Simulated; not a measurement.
Timings for C4H12BP: PBE, CCSD(T) and more

C4H12BP has 18 atoms, and is taken here with a charge of +1 and with spin multiplicity 2. A run at the CCSD(T)/def2-SVP level (148 basis functions) took 3.1 min, on 4 threads of an Arm Neoverse N1, building on an earlier run.

Neighbour distances: C–P 1.85 Å, B–P 1.88 Å, B–C 1.58 Å, C–H 1.10 to 1.11 Å. Single points, computed with an electronic-structure code. Settings: unrestricted; no search from other starts. Hardware for each run: 4 threads of an Arm Neoverse N1.

Method   Basis                      Energy (hartree)  Correlation energy (hartree)  Wall time  Notes
PBE-D4   def2-TZVP (264 functions)  −525.23573        –                             9.5 s      started from an earlier run
PBE0-D4  def2-TZVP (264 functions)  −525.30255        –                             17 s
ωB97X-V  def2-TZVP (264 functions)  −525.55102        –                             36 s       started from an earlier run
CCSD(T)  def2-SVP (148 functions)   −524.27000        −0.86936                      3.1 min    10 frozen orbitals; started from an earlier run

No ratio to PBE-D4/def2-TZVP is drawn for PBE0-D4/def2-TZVP, ωB97X-V/def2-TZVP or CCSD(T)/def2-SVP, because of different settings or a start from an earlier run.

The starting geometry is the same as above. Geometry optimisation, run with an electronic-structure code. Settings: def2-SVP (148 functions); unrestricted; no search from other starts. r²SCAN-D4 took 2.2 min on 4 threads of an Arm Neoverse N1. Result: energy −525.21510 hartree.

The CCSD(T)/def2-SVP run was launched with:
    dft run in.yaml --threads 4 --pin off --events-out ev --progress --plain --max-ram 8704MiB

Each time is the wall time of a single run on a host shared with other jobs, which makes it rough. The times of the program are those of a development build of December 2026. Results belong to these settings; their convergence is not shown here.
